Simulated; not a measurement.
# The cost of calculations on Ti2GeS

The system is a crystal of composition Ti2GeS. A run at the r²SCAN level (4 atoms, 12×12×6 k mesh) needed 13 s, on 1 thread of an Intel Xeon 6975P-C (Granite Rapids). Every run below took under a minute.

Cell: 4 atoms, space group P-6m2, edges of 3.148, 3.148 and 7.315 Å, angles of 90°, 90° and 120°, 15.69 Å³ per atom. Single points with forces and stress, computed with an electronic-structure code. Settings: a 12×12×6 k mesh; no spin polarisation. Hardware for each run: 1 thread of an Intel Xeon 6975P-C (Granite Rapids).
- PBE (plane waves to 420 eV with PAW; also bands on a path, DOS, Bader charges, populations and fields on a grid): 33 s; no gap, pressure 0.0 GPa, largest force 0.001 eV/Å
- r²SCAN (plane waves to 500 eV with PAW): 13 s; no gap, pressure −1.3 GPa, largest force 0.074 eV/Å

No ratio is drawn from the two times, since the runs differ in settings.

The r²SCAN run was launched with `dft run input.yaml --threads 1 --pin off --max-ram 2560MiB --backend cpu --events-out ev --progress --plain --runs-dir out`.

Times are wall-clock times, each measured once on a host shared with other jobs, which makes it rough. The times of the program are those of a development build of December 2026. Results belong to these settings; their convergence is not shown here.
